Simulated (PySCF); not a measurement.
# What B97-2 and PBE0 cost for C2H7F3SSi2

C2H7F3SSi2 (SMILES FC(F)(F)C([SiH3])S[SiH3]) has 15 atoms, and is taken here as neutral and with spin multiplicity 1. A run at the PBE0/def2-SVP level (159 basis functions) needed 19 s in PySCF, on 1 thread of an Arm Neoverse N1.

Neighbour distances include: Si–S 2.16 Å, C–S 1.82 Å, Si–C 1.92 Å, C–F 1.34 to 1.35 Å. NMR calculation, computed with PySCF 2.14.0 (with in-house routines). Settings: pcSseg-1 (192 functions); density fitting; continuum solvent, tetrahydrofuran. B97-2 took 50 s on 1 thread of an Arm Neoverse N1. Result: mean C shielding 101.0 ppm, mean H shielding 27.64 ppm, HOMO–LUMO gap 7.08 eV.

The geometry is the same as above. Single point, computed with PySCF 2.14.0 (with in-house routines). Settings: def2-SVP (159 functions); density fitting; continuum solvent, tetrahydrofuran. PBE0 took 19 s on 1 thread of an Arm Neoverse N1. Result: energy −1355.79546 hartree, HOMO–LUMO gap 7.41 eV, dipole 2.26 D.

Each time is the wall time of a single run on a shared host, where other jobs can slow it. Results belong to these settings; their convergence is not shown here.
